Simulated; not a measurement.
Timings for C3H10BCl: PBE, CCSD(T) and more

C3H10BCl has 15 atoms, and is taken here as neutral and with spin multiplicity 1. A run at the CCSD(T)/def2-TZVPP level (306 basis functions) took 3.8 min, on 8 threads of an Arm Neoverse V1.

Neighbour distances: B–Cl 1.77 Å, B–C 1.56 Å, C–H 1.09 to 1.10 Å. No bond of normal length joins C2H6BCl and CH4, which come within 2.99 Å. The geometry need not be a minimum. Single points, run with an electronic-structure code. Hardware for each run: 8 threads of an Arm Neoverse V1.

Method     Basis                       Energy (hartree)  Correlation energy (hartree)  HOMO–LUMO gap (eV)  Wall time  Notes
LDA        def2-TZVPP (306 functions)  −602.55952        –                             –                   1.1 s
PBE-D4     def2-TZVPP (306 functions)  −605.10851        –                             –                   1.7 s
B97M-V     def2-TZVPP (306 functions)  −605.41635        –                             –                   7.0 s
r²SCAN-D4  def2-TZVPP (306 functions)  −605.39091        –                             –                   3.3 s
HF         STO-3G (39 functions)       −597.05128        –                             –                   0.10 s
B3LYP-D4   def2-TZVPP (306 functions)  −605.56489        –                             –                   2.2 s
PBE0-D4    def2-TZVPP (306 functions)  −605.18073        –                             7.59                2.6 s
ωB97M-V    def2-TZVPP (306 functions)  −605.39236        –                             –                   7.0 s
PBE-QIDH   def2-TZVPP (306 functions)  −605.07244        –                             –                   4.8 s      9 frozen orbitals
MP2        def2-QZVPP (598 functions)  −604.66507        −0.90613                      –                   21 s       9 frozen orbitals
RPA@PBE    def2-TZVPP (306 functions)  −605.15248        −1.46120                      –                   4.8 s      9 frozen orbitals
CCSD(T)    def2-TZVPP (306 functions)  −604.68868        −0.94949                      –                   3.8 min    9 frozen orbitals

On like hardware and at like settings, PBE-QIDH/def2-TZVPP took about 2.9 times as long as PBE-D4/def2-TZVPP, RPA@PBE/def2-TZVPP about 2.9 times and CCSD(T)/def2-TZVPP about 140 times. No ratio to PBE-D4/def2-TZVPP is drawn for MP2/def2-QZVPP, since the runs differ in settings.

The CCSD(T)/def2-TZVPP run was launched with:
    dft run in.yaml --threads 8 --pin off --events-out ev --progress --plain --max-ram 19148MiB

Each time is the wall time of a single run on a host shared with other jobs, which makes it rough. The program was a development build of December 2026, and later builds may differ in speed. Unless noted, its times include a search for a lower state from other starts. Results belong to these settings; their convergence is not shown here.
